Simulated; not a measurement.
Timings for MgS2: PBE, CCSDT(Q) and more

MgS2 has 3 atoms, and is taken here as neutral and with spin multiplicity 3, which need not be its ground state. A run at the CCSDT(Q)/cc-pVDZ level (54 basis functions) took 63 s, on 1 thread of an Arm Neoverse V2. Every run below took under five minutes.

Neighbour distances: Mg–S 2.27 Å. Single points, run with an electronic-structure code. Settings: unrestricted.

Method    Basis                       Energy (hartree)  Correlation energy (hartree)  Wall time  Hardware                                            Notes
PBE       cc-pVDZ (54 functions)      −995.99405        –                             17 s       1 thread, Arm Neoverse V2
B97M-V    cc-pVDZ (54 functions)      −996.21831        –                             77 s       1 thread, Arm Neoverse V2
r²SCAN    cc-pVDZ (54 functions)      −996.38551        –                             50 s       1 thread, Arm Neoverse V2
HF        cc-pVDZ (54 functions)      −994.73013        –                             3.1 s      1 thread, Arm Neoverse V2
B3LYP     cc-pVDZ (54 functions)      −996.51973        –                             15 s       1 thread, Arm Neoverse V2
PBE0      cc-pVDZ (54 functions)      −996.08205        –                             10 s       1 thread, Arm Neoverse V2
ωB97M-V   cc-pVDZ (54 functions)      −996.41504        –                             33 s       1 thread, Arm Neoverse V2
PBE-QIDH  cc-pVDZ (54 functions)      −995.79001        –                             12 s       1 thread, Arm Neoverse V2                           15 frozen orbitals
MP2       cc-pVDZ (54 functions)      −994.95733        −0.22719                      4.7 s      1 thread, Arm Neoverse V2                           15 frozen orbitals
RPA@PBE   cc-pVDZ (54 functions)      −995.13193        −0.50793                      27 s       1 thread, Arm Neoverse V2                           15 frozen orbitals
CCSD(T)   cc-pVDZ (54 functions)      −994.99864        −0.26851                      17 s       1 thread, Arm Neoverse V2                           15 frozen orbitals
CCSD(T)   def2-TZVPP (116 functions)  −995.10851        −0.36446                      40 s       1 × NVIDIA H100 + 2 threads, AMD EPYC 7R13 (Zen 3)  15 frozen orbitals
CCSDT(Q)  cc-pVDZ (54 functions)      −995.00030        −0.27016                      63 s       1 thread, Arm Neoverse V2                           15 frozen orbitals

No ratio to PBE/cc-pVDZ is drawn for the higher levels, because of different hardware or settings or searches for a lower state. CCSDT(Q)/cc-pVDZ lies 1.66 millihartree below CCSD(T)/cc-pVDZ.

The CCSDT(Q)/cc-pVDZ run was launched with:
    dft run in.yaml --threads 1 --pin off --events-out ev --progress --plain --max-ram 2393MiB

Times are wall-clock times, each measured once on a shared host, where other jobs can slow it. Other jobs may have used the GPU too. The program was a development build of December 2026, and later builds may differ in speed. Unless noted, its times include a search for a lower state from other starts. Results belong to these settings; their convergence is not shown here.
